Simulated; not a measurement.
# TiPtF6: results and run times by method

The system is a crystal of composition TiPtF6. A relaxation of cell and atoms at the r²SCAN+rVV10 level (8 atoms, 6×6×6 k mesh) took 54 s, on 4 threads of an Arm Neoverse V2. Every run below took under five minutes.

Starting cell: 8 atoms, space group I4/mmm, edges of 6.300 Å, angles of 128.3°, 128.3° and 76.1°, 18.70 Å³ per atom. Relaxation of cell and atoms, run with an electronic-structure code. Settings: plane waves to 500 eV with PAW; a 6×6×6 k mesh; no spin polarisation. r²SCAN+rVV10 took 54 s on 4 threads of an Arm Neoverse V2. Result: relaxed volume 17.97 Å³/atom, gap 1.15 eV.

Starting cell: 8 atoms, space group P1, edges of 6.304, 6.335 and 6.278 Å, angles of 127.7°, 128.3° and 76.3°, 18.92 Å³ per atom. Relaxation of cell and atoms, run with an electronic-structure code. Settings: plane waves to 420 eV with PAW; a 4×4×4 k mesh; no spin polarisation. PBEsol took 2.4 min on 4 threads of an Arm Neoverse V2. Result: relaxed volume 15.71 Å³/atom, gap 1.51 eV.

The r²SCAN+rVV10 run was launched with `dft run input.yaml --threads 4 --pin off --max-ram 4608MiB --backend cpu --events-out ev --progress --plain --runs-dir out`.

Times are wall-clock times, each measured once on a host shared with other jobs, which makes it rough. The program was a development build of December 2026, and later builds may differ in speed. Gaps are read on the k mesh, which can miss the band edges. The results hold for the settings shown, and need not be converged.
